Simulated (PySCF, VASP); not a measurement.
# The cost of calculations on CHFSSe

The system is CHFSSe in a periodic box. A run at the G₀W₀@PBE0 level (5 atoms, 1×1×1 k mesh) finished in PySCF, on 2 threads of an Arm Neoverse V1, building on an earlier run.

Cell: 5 atoms, edges of 12.000, 11.000 and 12.000 Å, angles of 90°. Single points, computed with PySCF 2.14.0. Settings: Gaussian basis def2-svp (all-electron); a 1×1×1 k mesh; no spin polarisation; integrals read from an earlier run. Each run used 2 threads of an Arm Neoverse V1.

| Method | Gap (eV) | Correlation energy (eV/atom) | Notes |
| --- | --- | --- | --- |
| RPA@PBE | – | −5.463 | 16 frozen bands |
| G₀W₀@PBE0 | 8.20 | – | 16 frozen bands |

The 8.20 eV of G₀W₀@PBE0 is a quasiparticle gap; its starting point has 4.61 eV.

The cell is the same as above. Single points with forces and stress, run with VASP 6.6.1. Settings: plane waves to 520 eV with PAW (C, F, H, S, Se); a 1×1×1 k mesh; no spin polarisation. Each run used 1 MPI rank on an Intel Xeon Platinum 8559C (Emerald Rapids).

| Method | Gap (eV) | Largest force (eV/Å) | Wall time | Notes |
| --- | --- | --- | --- | --- |
| PBE | 2.60 | 1.366 | 2.4 min |  |
| SCAN-D3(BJ) | 2.89 | 0.785 | 15 min | also fields on a grid |
| HSE06-D3(BJ) | 3.77 | 0.558 | 7.9 min | PRECFOCK = Fast; also fields on a grid |

No ratio to PBE is drawn for SCAN-D3(BJ) or HSE06-D3(BJ), since the runs differ in settings. The gap is 1.17 eV wider with HSE06-D3(BJ) than with PBE. The forces show that the atoms are well away from equilibrium. The time of HSE06-D3(BJ) includes a first step with PBE, which took 1.9 min.

The starting cell is the same as above. Relaxations of the atoms, computed with VASP 6.6.1. Settings: plane waves to 520 eV with PAW (C, F, H, S, Se); a 1×1×1 k mesh; no spin polarisation. Each run used 1 MPI rank on an Intel Xeon Platinum 8559C (Emerald Rapids).

| Method | Gap (eV) | Wall time |
| --- | --- | --- |
| PBE-D4 | 2.55 | 13 min |
| r²SCAN-D3(BJ) | 2.89 | 38 min |

No ratio is drawn from the two times, because of possibly different numbers of steps. From PBE-D4 to r²SCAN-D3(BJ) the gap goes from 2.55 to 2.89 eV.

The G₀W₀@PBE0 run was launched with `OMP_NUM_THREADS=2 python -u run.py > log`.

Each time is the wall time of a single run on a shared host, where other jobs can slow it. Gaps lie between the cell's highest filled and lowest empty level on the k mesh. The results hold for the settings shown, and need not be converged.
